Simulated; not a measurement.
# Ga8As8H22: results and run times by method

Ga8As8H22 has 38 atoms, and is taken here with a charge of +1 and with spin multiplicity 2. A run at the PBE-QIDH/def2-SVP level (622 basis functions) took 22 s, on one NVIDIA H100 GPU and 4 threads of an AMD EPYC 7R13 (Zen 3), building on an earlier run.

Neighbour distances: Ga–As 2.46 to 2.55 Å, As–H 1.52 to 1.53 Å, Ga–H 1.58 Å. Single points, computed with an electronic-structure code. Settings: def2-SVP (622 functions); unrestricted; no search from other starts; density fitting. Hardware for each run: one NVIDIA H100 GPU and 4 threads of an AMD EPYC 7R13 (Zen 3).

| Method | Energy (hartree) | Wall time | Notes |
| --- | --- | --- | --- |
| PBE-D4 | −33290.03373 | 6.5 s | started from an earlier run |
| PBE0-D4 | −33290.89991 | 17 s |  |
| PBE-QIDH | −33285.38775 | 22 s | 144 frozen orbitals; started from an earlier run |

No ratio to PBE-D4 is drawn for PBE0-D4 or PBE-QIDH, because of different settings or a start from an earlier run.

The PBE-QIDH run was launched with `dft run in.yaml --threads 4 --pin off --events-out ev --progress --plain --max-ram 46080MiB --backend cuda --devices 0, --max-vram 37GiB`.

Times are wall-clock times, each measured once on a shared host, where other jobs can slow it. Other jobs may have used the GPU too. The program was a development build of December 2026, and later builds may differ in speed. The results hold for the settings shown, and need not be converged.
